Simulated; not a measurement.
RuCl: results and run times by method

RuCl has 2 atoms, and is taken here as neutral and with spin multiplicity 8, which need not be its ground state. A run at the CCSDT(Q)/def2-SVP level (49 basis functions) needed 54 s, on 1 thread of an Arm Neoverse V2. Every run below took under a minute.

Neighbour distances: Ru–Cl 2.28 Å. Single points, run with an electronic-structure code. Settings: core potential.

Method                 Basis                      Energy (hartree)  Correlation energy (hartree)  Dipole (D)  Wall time  Hardware                                            Notes
PBE                    def2-SVP (49 functions)    −554.52508        –                             –           7.0 s      1 thread, Arm Neoverse V2                           unrestricted
r²SCAN                 def2-SVP (49 functions)    −554.72325        –                             0.62        26 s       1 thread, Arm Neoverse V2                           unrestricted; also forces
HF                     def2-SVP (49 functions)    −553.35107        –                             –           1.2 s      1 thread, Arm Neoverse V2                           unrestricted
B3LYP                  def2-SVP (49 functions)    −554.72925        –                             –           3.6 s      1 thread, Arm Neoverse V2                           unrestricted
BHLYP                  def2-SVP (49 functions)    −554.57637        –                             –           3.0 s      1 thread, Arm Neoverse V2                           unrestricted
CAM-B3LYP              def2-SVP (49 functions)    −554.64562        –                             –           3.6 s      1 thread, Arm Neoverse V2                           unrestricted
B2PLYP                 def2-SVP (49 functions)    −554.33789        –                             –           3.9 s      1 thread, Arm Neoverse V2                           9 frozen orbitals; unrestricted
MP2                    def2-SVP (49 functions)    −554.97979        −0.38311                      –           1.8 s      1 thread, Arm Neoverse V2                           5 frozen orbitals; restricted open-shell; no search from other starts; scalar-relativistic; also forces
RPA@PBE                def2-SVP (49 functions)    −553.73035        −0.43873                      –           13 s       1 thread, Arm Neoverse V2                           9 frozen orbitals; unrestricted
FIC-NEVPT4(SD)(15,11)  def2-SVP (49 functions)    −553.60193        –                             –           7.5 s      1 thread, Arm Neoverse V2                           frozen core; restricted open-shell
CCSD(T)                def2-SVP (49 functions)    −553.61016        −0.25908                      –           19 s       1 thread, Arm Neoverse V2                           9 frozen orbitals; unrestricted; also forces
CCSD(T)                def2-TZVPP (98 functions)  −553.91147        −0.37005                      –           32 s       1 × NVIDIA H100 + 2 threads, AMD EPYC 7R13 (Zen 3)  9 frozen orbitals; unrestricted
CCSDT(Q)               def2-SVP (49 functions)    −553.61345        −0.26236                      –           54 s       1 thread, Arm Neoverse V2                           9 frozen orbitals; unrestricted

No ratio to PBE/def2-SVP is drawn for the higher levels, because of different hardware or settings or searches for a lower state. CCSDT(Q)/def2-SVP lies 3.29 millihartree below CCSD(T)/def2-SVP. The T1 diagnostic reaches 0.054, so coupled cluster is less dependable here than usual. A busy host probably lengthened the run of CCSD(T)/def2-TZVPP.

The CCSDT(Q)/def2-SVP run was launched with:
    dft run in.yaml --threads 1 --pin off --events-out ev --progress --plain --max-ram 2393MiB

Each time is the wall time of a single run on a host shared with other jobs, which makes it rough. Other jobs may have used the GPU too. The program was a development build of December 2026, and later builds may differ in speed. Unless noted, its times include a search for a lower state from other starts. The results hold for the settings shown, and need not be converged.
